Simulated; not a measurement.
Si48C47H: results and run times by method

The system is a supercell of composition Si48C47H with a charge of +1 per cell. A run at the HSE06 level (96 atoms, 1×1×1 shifted k mesh) needed 12 s, on one NVIDIA H100 GPU and 4 threads of an AMD EPYC 7R13 (Zen 3), building on an earlier run.

Cell: 96 atoms, edges of 10.718, 10.718 and 10.129 Å, angles of 90°, 90° and 120°, 10.50 Å³ per atom. Single points with forces, run with an electronic-structure code. Settings: no spin polarisation. Each run used one NVIDIA H100 GPU and 4 threads of an AMD EPYC 7R13 (Zen 3).

Method  Basis                         k mesh         Gap (eV)  Largest force (eV/Å)  Wall time  Notes
PBE     PAW (an earlier set), 420 eV  2×2×2 shifted  1.43      0.108                 5.5 s      started from an earlier run; also populations and analysis of states
r²SCAN  PAW (an earlier set), 500 eV  1×1×1 shifted  1.69      0.324                 4.0 s
HSE06   PAW (an earlier set), 420 eV  1×1×1 shifted  2.18      0.277                 12 s       started from an earlier run; also populations and analysis of states

No ratio to PBE is drawn for r²SCAN or HSE06, since the runs differ in settings.

Each time is the wall time of a single run on a host shared with other jobs, which makes it rough. Other jobs may have used the GPU too. The program was a development build of December 2026, and later builds may differ in speed. Gaps lie between the cell's highest filled and lowest empty level on the k mesh. Results belong to these settings; their convergence is not shown here.
